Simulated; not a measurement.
C42H42Si2: results and run times by method

C42H42Si2 has 86 atoms, and is taken here with a charge of −1 and with spin multiplicity 2. A run at the PBE0-D4/def2-SVP level (834 basis functions) finished in 18 s, on one NVIDIA H100 GPU and 4 threads of an AMD EPYC 7R13 (Zen 3).

Neighbour distances: Si–C 1.85 to 1.89 Å, C–C 1.24 to 1.46 Å, C–H 1.10 to 1.11 Å. Single points, run with an electronic-structure code. Settings: def2-SVP (834 functions); unrestricted; no search from other starts; density fitting. Each one ran with one NVIDIA H100 GPU and 4 threads of an AMD EPYC 7R13 (Zen 3).

Method   Energy (hartree)  Wall time  Notes
PBE-D4   −2201.12379       9.5 s      started from an earlier run
PBE0-D4  −2201.33923       18 s

No ratio is drawn from the two times, since the runs differ in settings.

The PBE0-D4 run was launched with:
    dft run in.yaml --threads 4 --pin off --events-out ev --progress --plain --max-ram 66560MiB --backend cuda --devices 0, --max-vram 37GiB

Each time is the wall time of a single run on a host shared with other jobs, which makes it rough. Other jobs may have used the GPU too. The program was a development build of December 2026, and later builds may differ in speed. Results belong to these settings; their convergence is not shown here.
